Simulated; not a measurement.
# Timings for C2H4FN: PBE, CCSD(T) and more

C2H4FN has 8 atoms, and is taken here with a charge of −1 and with spin multiplicity 2. A run at the CCSD(T)/def2-SVPD level (115 basis functions) needed 5.1 min, on 1 thread of an Arm Neoverse V2. Every run below took under ten minutes.

Neighbour distances include: C–F 1.34 Å, C–N 1.25 Å, C–C 1.49 Å, N–H 1.02 Å. Single points, computed with an electronic-structure code. Settings: unrestricted. Each one ran with 1 thread of an Arm Neoverse V2.

| Method | Basis | Energy (hartree) | Correlation energy (hartree) | Wall time | Notes |
| --- | --- | --- | --- | --- | --- |
| BLYP | def2-SVPD (115 functions) | −232.92854 | – | 18 s |  |
| PBE | def2-SVPD (115 functions) | −232.73237 | – | 20 s |  |
| HF | def2-SVPD (115 functions) | −231.69312 | – | 13 s |  |
| B3LYP | 6-31G* (68 functions) | −233.08333 | – | 9.3 s |  |
| MP2 | def2-SVPD (115 functions) | −232.35743 | −0.66432 | 12 s | 4 frozen orbitals |
| CCSD(T) | def2-SVPD (115 functions) | −232.41065 | −0.71754 | 5.1 min | 4 frozen orbitals |

No ratio to PBE/def2-SVPD is drawn for B3LYP/6-31G*, MP2/def2-SVPD or CCSD(T)/def2-SVPD, because of different settings or searches for a lower state. The highest filled level lies above zero in at least one run, where the extra charge is then held only by the finite basis. MP2/def2-SVPD gives 93 % of the correlation energy of CCSD(T)/def2-SVPD.

The CCSD(T)/def2-SVPD run was launched with `dft run in.yaml --threads 1 --pin off --max-ram 2610MiB --events-out events.jsonl --progress --plain --runs-dir runs`.

Times are wall-clock times, each measured once on a host shared with other jobs, which makes it rough. The program was a development build of December 2026, and later builds may differ in speed. Unless noted, its times include a search for a lower state from other starts. Results belong to these settings; their convergence is not shown here.
